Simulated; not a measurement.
# The cost of calculations on BNH4O

BNH4O (SMILES NBO) has 7 atoms, and is taken here as neutral and with spin multiplicity 3, which need not be its ground state. A run at the PBE0/def2-TZVPD level (150 basis functions) took 22 s, on 2 threads of an Arm Neoverse N1. Every run below took under a minute.

Neighbour distances include: B–O 1.37 Å, B–N 1.40 Å, O–H 0.96 Å, N–H 1.00 to 1.01 Å. Single point, computed with an electronic-structure code. Settings: def2-TZVPD (150 functions); unrestricted. PBE0 took 22 s on 2 threads of an Arm Neoverse N1. Result: energy −156.97059 hartree.

Another geometry was used too. Neighbour distances include: B–O 1.36 Å, B–N 1.39 Å, O–H 0.95 Å, N–H 1.00 Å. Single point, run with an electronic-structure code. Settings: def2-SVP (62 functions); unrestricted; no search from other starts. r²SCAN-D4 took 2.2 s on 2 threads of an Arm Neoverse N1. Result: energy −156.86839 hartree.

The PBE0/def2-TZVPD run was launched with `dft run input.yaml --threads 2 --pin off --max-ram 4350MiB --events-out events.jsonl --progress --plain --runs-dir runs`.

Each time is the wall time of a single run on a shared host, where other jobs can slow it. The times of the program are those of a development build of December 2026. Unless noted, its times include a search for a lower state from other starts. Results belong to these settings; their convergence is not shown here.
